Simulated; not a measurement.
How long does r²SCAN take for C3H7BeBr?

C3H7BeBr has 12 atoms, and is taken here as neutral and with spin multiplicity 1. A run at the r²SCAN-D4/def2-SVP level (118 basis functions) took 2.9 s, on 2 threads of an Arm Neoverse V2. Every run below took under ten seconds.

Neighbour distances include: C–Br 2.05 Å, Be–Br 2.15 Å, C–C 1.51 to 1.52 Å, Be–C 1.71 Å. Single points, run with an electronic-structure code. Each one ran with 2 threads of an Arm Neoverse V2.

Method     Basis                     Energy (hartree)  Wall time  Notes
r²SCAN-D4  def2-SVP (118 functions)  −2706.90780       2.9 s      no search from other starts
HF         STO-3G (45 functions)     −2675.41507       0.20 s

No cost ratio is given, since the runs differ in settings.

The r²SCAN-D4/def2-SVP run was launched with:
    dft run input.yaml --threads 2 --pin off --max-ram 4350MiB --events-out events.jsonl --progress --plain --runs-dir runs

Each time is the wall time of a single run on a shared host, where other jobs can slow it. The program was a development build of December 2026, and later builds may differ in speed. Unless noted, its times include a search for a lower state from other starts. Results belong to these settings; their convergence is not shown here.
